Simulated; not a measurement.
# CH3BCl2O at 12 levels of theory: results, times and hardware

CH3BCl2O has 8 atoms, and is taken here as neutral and with spin multiplicity 1. A run at the CCSD(T)/def2-TZVPP level (219 basis functions) took 80 s, on 4 threads of an Arm Neoverse V2. Every run below took under five minutes.

Neighbour distances include: B–Cl 1.74 to 2.23 Å, C–O 1.46 Å, B–O 1.35 Å, B–C 1.59 Å. The geometry comes from a search for a transition state. Single points, run with an electronic-structure code. Each run used 4 threads of an Arm Neoverse V2.

| Method | Basis | Energy (hartree) | Correlation energy (hartree) | HOMO–LUMO gap (eV) | Wall time | Notes |
| --- | --- | --- | --- | --- | --- | --- |
| LDA | def2-TZVPP (219 functions) | −1056.33318 | – | – | 1.1 s |  |
| PBE-D4 | def2-TZVPP (219 functions) | −1059.94149 | – | – | 1.7 s |  |
| B97M-V | def2-TZVPP (219 functions) | −1060.22475 | – | – | 7.5 s |  |
| r²SCAN-D4 | def2-TZVPP (219 functions) | −1060.34214 | – | – | 4.0 s |  |
| HF | STO-3G (36 functions) | −1046.47001 | – | – | 0.10 s |  |
| B3LYP-D4 | def2-TZVPP (219 functions) | −1060.51465 | – | – | 2.3 s |  |
| PBE0-D4 | def2-TZVPP (219 functions) | −1060.01602 | – | 7.99 | 2.6 s |  |
| ωB97M-V | def2-TZVPP (219 functions) | −1060.37425 | – | – | 7.0 s |  |
| B2PLYP | def2-TZVPP (219 functions) | −1060.09900 | – | – | 4.3 s | 13 frozen orbitals |
| MP2 | def2-QZVPP (401 functions) | −1059.23598 | −0.99041 | – | 14 s | 13 frozen orbitals |
| RPA@PBE | def2-TZVPP (219 functions) | −1059.61357 | −1.45901 | – | 3.8 s | 13 frozen orbitals |
| CCSD(T) | def2-TZVPP (219 functions) | −1059.20910 | −0.99526 | – | 80 s | 13 frozen orbitals |

On like hardware and at like settings, B2PLYP/def2-TZVPP took about 2.5 times as long as PBE-D4/def2-TZVPP, RPA@PBE/def2-TZVPP about 2.2 times and CCSD(T)/def2-TZVPP about 47 times. No ratio to PBE-D4/def2-TZVPP is drawn for MP2/def2-QZVPP, since the runs differ in settings.

The CCSD(T)/def2-TZVPP run was launched with `dft run in.yaml --threads 4 --pin off --events-out ev --progress --plain --max-ram 9574MiB`.

Each time is the wall time of a single run on a host shared with other jobs, which makes it rough. The times of the program are those of a development build of December 2026. Unless noted, its times include a search for a lower state from other starts. Results belong to these settings; their convergence is not shown here.
